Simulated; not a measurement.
Timings for Ga2PH: PBE, CCSDT(Q) and more

Ga2PH has 4 atoms, and is taken here with a charge of +1 and with spin multiplicity 2. A run at the CCSDT(Q)/cc-pVDZ level (77 basis functions) needed 4.0 min, on 1 thread of an Arm Neoverse V1. Every run below took under five minutes.

Neighbour distances: Ga–Ga 2.62 Å, Ga–P 2.29 Å, Ga–H 1.82 Å. Single points, run with an electronic-structure code. Each one ran with 1 thread of an Arm Neoverse V1.

Method    Basis                    Energy (hartree)  Correlation energy (hartree)  Wall time  Notes
LDA       cc-pVDZ (77 functions)   −4183.94659       –                             20 s       unrestricted
PBE       cc-pVDZ (77 functions)   −4190.53116       –                             43 s       unrestricted
HF        cc-pVDZ (77 functions)   −4187.46115       –                             37 s       unrestricted
B3LYP     cc-pVDZ (77 functions)   −4191.37721       –                             73 s       unrestricted
PBE0      cc-pVDZ (77 functions)   −4190.62728       –                             43 s       unrestricted
B2PLYP    cc-pVDZ (77 functions)   −4190.28938       –                             99 s       33 frozen orbitals; unrestricted
RPA@PBE   cc-pVDZ (77 functions)   −4187.77376       −0.39974                      53 s       33 frozen orbitals; unrestricted
CCSD      def2-SVP (87 functions)  −4187.12459       −0.23993                      41 s       33 frozen orbitals; restricted open-shell
CCSDT(Q)  cc-pVDZ (77 functions)   −4187.68618       −0.25759                      4.0 min    33 frozen orbitals; restricted open-shell

No ratio to PBE/cc-pVDZ is drawn for the higher levels, because of different settings or searches for a lower state. ⟨S²⟩ of the unrestricted determinant reaches 1.79, against 0.75 for a pure spin state. The T1 diagnostic reaches 0.049, so coupled cluster is less dependable here than usual.

The CCSDT(Q)/cc-pVDZ run was launched with:
    dft run in.yaml --threads 1 --pin off --events-out ev --progress --plain --max-ram 2393MiB

Times are wall-clock times, each measured once on a host shared with other jobs, which makes it rough. The program was a development build of December 2026, and later builds may differ in speed. Unless noted, its times include a search for a lower state from other starts. Results belong to these settings; their convergence is not shown here.
